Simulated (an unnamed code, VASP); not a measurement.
# What r²SCAN cost for Ni8

The system is a slab of composition Ni8. A run at the r²SCAN+rVV10 level (8 atoms, 12×12×1 k mesh) took 2.3 h in VASP, with 1 MPI rank on an Intel Xeon (Emerald Rapids).

Starting cell: 8 atoms, edges of 2.421, 2.421 and 26.984 Å, angles of 90°. Relaxation of the atoms, computed with the unnamed code. Further output: populations and fields on a grid. Settings: plane waves to 420 eV with PAW; a 14×14×1 k mesh; spin-polarised; started from an earlier run; LDA. Result: no gap, net moment 4.88 μB.

Another structure of this composition: 8 atoms, edges of 3.380, 3.380 and 26.940 Å, angles of 90°. Single point with forces, stress and populations, computed with VASP 6.6.1. Settings: plane waves to 580 eV with PAW (Ni); a 12×12×1 k mesh; spin-polarised. r²SCAN+rVV10 took 2.3 h with 1 MPI rank on an Intel Xeon (Emerald Rapids). Result: no gap, largest force 0.042 eV/Å, net moment 5.96 μB.

The time of r²SCAN+rVV10 includes a first step with PBE, which took 43 min.

Each step of the r²SCAN+rVV10 run was launched with `mpirun -np 1 vasp_std > vasp.out`.

Each time is the wall time of a single run on a host shared with other jobs, which makes it rough. The unnamed code was a development build of December 2026. The results hold for the settings shown, and need not be converged.
